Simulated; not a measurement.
Timings for CuTe2: PBE, CCSD(T) and more

CuTe2 has 3 atoms, and is taken here as neutral and with spin multiplicity 4, which need not be its ground state. A run at the CCSD(T)/def2-SVP level (83 basis functions) finished in 15 s, on 2 threads of an Arm Neoverse V2, building on an earlier run. Every run below took under a minute.

Neighbour distances: Te–Te 2.63 Å, Cu–Te 2.70 Å. Single points, run with an electronic-structure code. Settings: unrestricted; no search from other starts; started from an earlier run. Each run used 2 threads of an Arm Neoverse V2.

Method     Basis                      Energy (hartree)  Correlation energy (hartree)  Wall time  Notes
BLYP-D4    def2-TZVP (145 functions)  −2176.60524       –                             5.5 s      core potential
PBE-D4     def2-TZVP (145 functions)  −2176.35105       –                             5.5 s      core potential
B97M-V     def2-TZVP (145 functions)  −2176.22548       –                             22 s       core potential
r²SCAN-D4  def2-TZVP (145 functions)  −2176.79496       –                             13 s       core potential
HF         STO-3G (72 functions)      −14714.85748      –                             15 s
HSE06-D4   def2-TZVP (145 functions)  −2176.36241       –                             9.0 s      core potential
PBE0-D4    def2-TZVP (145 functions)  −2176.36794       –                             9.5 s      core potential
ωB97X-V    def2-TZVP (145 functions)  −2176.36901       –                             24 s       core potential
MP2        def2-TZVP (145 functions)  −2174.27214       −1.33097                      11 s       17 frozen orbitals; core potential
RPA@PBE    def2-TZVP (145 functions)  −2174.53771       −1.67564                      12 s       17 frozen orbitals; core potential
CCSD(T)    def2-SVP (83 functions)    −2173.22016       −0.49506                      15 s       17 frozen orbitals; core potential

No ratio to PBE-D4/def2-TZVP is drawn for the higher levels, because of different settings or a start from an earlier run. The T1 diagnostic reaches 0.079, so coupled cluster is less dependable here than usual.

The CCSD(T)/def2-SVP run was launched with:
    dft run in.yaml --threads 2 --pin off --events-out ev --progress --plain --max-ram 4352MiB

Times are wall-clock times, each measured once on a host shared with other jobs, which makes it rough. The program was a development build of December 2026, and later builds may differ in speed. Results belong to these settings; their convergence is not shown here.
